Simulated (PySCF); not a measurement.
# How long does PBE0 take for C7H11S?

C7H11S (SMILES [S-]C1(C2CCC2)CC1) has 19 atoms, and is taken here with a charge of −1 and with spin multiplicity 1. An NMR calculation at the PBE0/IGLO-II level (255 basis functions) finished in 22 s in PySCF, on 1 thread of an AMD EPYC 9R45 (Zen 5). Every run below took under a minute.

Neighbour distances: C–S 1.78 Å, C–C 1.50 to 1.54 Å, C–H 1.08 to 1.10 Å. NMR calculations, run with PySCF 2.14.0 (with in-house routines). Settings: density fitting.
- revPBE (cc-pVDZ, 171 functions; continuum solvent, cyclohexane; also field gradients and a triplet excitation): 19 s on 1 thread of an AMD EPYC 9R45 (Zen 5); mean C shielding 165.4 ppm, mean H shielding 30.42 ppm, HOMO–LUMO gap 3.60 eV
- PBE0 (IGLO-II, 255 functions): 22 s on 1 thread of an AMD EPYC 9R45 (Zen 5); mean C shielding 160.7 ppm, mean H shielding 30.74 ppm, HOMO–LUMO gap 4.51 eV
- X3LYP (def2-SVPD, 255 functions): 51 s on 1 thread of an Intel Xeon Platinum 8488C (Sapphire Rapids); mean C shielding 164.9 ppm, mean H shielding 30.52 ppm, HOMO–LUMO gap 3.66 eV

No ratio to revPBE/cc-pVDZ is drawn for PBE0/IGLO-II or X3LYP/def2-SVPD, since the runs differ in hardware or settings.

Times are wall-clock times, each measured once on a host shared with other jobs, which makes it rough. The results hold for the settings shown, and need not be converged.
